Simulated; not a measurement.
What HF and r²SCAN cost for C2HSi2

C2HSi2 (SMILES [Si]=C1C=[Si]1) has 5 atoms, and is taken here as neutral and with spin multiplicity 2. A run at the r²SCAN-D4/def2-SVP level (69 basis functions) finished in 2.0 s, on 1 thread of an Intel Xeon 6975P-C (Granite Rapids). Every run below took under ten seconds.

Neighbour distances: Si–C 1.79 to 1.98 Å, C–C 1.38 Å, C–H 1.08 Å. Single points, computed with an electronic-structure code. Settings: unrestricted. Hardware for each run: 1 thread of an Intel Xeon 6975P-C (Granite Rapids).

Method     Basis                    Energy (hartree)  Wall time  Notes
r²SCAN-D4  def2-SVP (69 functions)  −655.30930        2.0 s      no search from other starts
HF         STO-3G (29 functions)    −646.40592        0.64 s

No ratio is drawn from the two times, since the runs differ in settings.

The r²SCAN-D4/def2-SVP run was launched with:
    dft run input.yaml --threads 1 --pin off --max-ram 2610MiB --events-out events.jsonl --progress --plain --runs-dir runs

Each time is the wall time of a single run on a shared host, where other jobs can slow it. The times of the program are those of a development build of December 2026. Unless noted, its times include a search for a lower state from other starts. The results hold for the settings shown, and need not be converged.
